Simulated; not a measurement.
# How long does CCSD(T) take for SnICl3?

SnICl3 has 5 atoms, and is taken here as neutral and with spin multiplicity 3, which need not be its ground state. A run at the CCSD(T)/def2-SVP level (106 basis functions) finished in 85 s, on 2 threads of an Arm Neoverse V1.

Neighbour distances: Sn–I 3.13 Å, I–Cl 3.01 Å, Sn–Cl 2.38 to 2.48 Å. Single points, run with an electronic-structure code. Settings: unrestricted; core potential. Each run used 2 threads of an Arm Neoverse V1.
- MP2 (def2-TZVPP, 226 functions; 23 frozen orbitals): 39 s; energy −1890.00499 hartree, correlation energy −1.34578 hartree
- CCSD(T) (def2-SVP, 106 functions; 23 frozen orbitals): 85 s; energy −1888.82370 hartree, correlation energy −0.65625 hartree

No ratio is drawn from the two times, since the runs differ in settings.

The CCSD(T)/def2-SVP run was launched with `dft run input.yaml --threads 2 --pin off --max-ram 5220MiB --events-out events.jsonl --progress --plain --runs-dir runs`.

Each time is the wall time of a single run on a host shared with other jobs, which makes it rough. The program was a development build of December 2026, and later builds may differ in speed. Unless noted, its times include a search for a lower state from other starts. Results belong to these settings; their convergence is not shown here.
